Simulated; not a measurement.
# Timings for B3P2: PBE and r²SCAN

The system is a crystal of composition B3P2. A run at the r²SCAN level (10 atoms, 12×12×12 k mesh) took 37 s, on 1 thread of an Intel Xeon 6975P-C (Granite Rapids).

Cell: 10 atoms, space group R-3m, edges of 13.026 Å, angles of 13.9°, 11.06 Å³ per atom. Single points with forces and stress, computed with an electronic-structure code. Settings: a 12×12×12 k mesh; no spin polarisation. Hardware for each run: 1 thread of an Intel Xeon 6975P-C (Granite Rapids).

| Method | Basis | Gap (eV) | Pressure (GPa) | Largest force (eV/Å) | Wall time | Notes |
| --- | --- | --- | --- | --- | --- | --- |
| PBE | PAW, 420 eV | none | 0.0 | 0.003 | 2.7 min | also bands on a path, DOS, Bader charges, populations and fields on a grid |
| r²SCAN | PAW, 500 eV | none | −1.0 | 0.192 | 37 s |  |

No ratio is drawn from the two times, since the runs differ in settings.

The r²SCAN run was launched with `dft run input.yaml --threads 1 --pin off --max-ram 2560MiB --backend cpu --events-out ev --progress --plain --runs-dir out`.

Each time is the wall time of a single run on a host shared with other jobs, which makes it rough. The program was a development build of December 2026, and later builds may differ in speed. Results belong to these settings; their convergence is not shown here.
